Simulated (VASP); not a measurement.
BaH4O2Br2 at 3 levels of theory: results, times and hardware

The system is a crystal of composition BaH4O2Br2. A run at the r²SCAN level (18 atoms, 4×4×3 k mesh) needed 11 min in VASP, with 1 MPI rank on an Intel Xeon 6975P-C (Granite Rapids).

Cell: 18 atoms, space group C2/c, edges of 6.418, 6.418 and 8.492 Å, angles of 109.3°, 109.3° and 69°, 16.62 Å³ per atom. Single points with forces, stress and field gradients, computed with VASP 6.6.1. Settings: plane waves to 520 eV with PAW (Ba_sv, Br, H, O); a 4×4×3 k mesh; no spin polarisation.

Method  Gap (eV)  Pressure (GPa)  Largest force (eV/Å)  Wall time  Hardware
PBE     4.33      0.0             0.115                 3.1 min    1 MPI rank, Intel Xeon 6975P-C (Granite Rapids)
PBEsol  4.16      −1.7            0.350                 4.3 min    1 MPI rank, Intel Xeon Platinum 8488C (Sapphire Rapids)
r²SCAN  4.98      −1.5            0.458                 11 min     1 MPI rank, Intel Xeon 6975P-C (Granite Rapids)

With matching settings and hardware, r²SCAN took about 3.6 times as long as PBE. From PBE to r²SCAN the gap goes from 4.33 to 4.98 eV.

The r²SCAN run was launched with:
    mpirun -np 1 vasp_std > vasp.out

Times are wall-clock times, each measured once on a host shared with other jobs, which makes it rough. Gaps are read on the k mesh, which can miss the band edges. The results hold for the settings shown, and need not be converged.
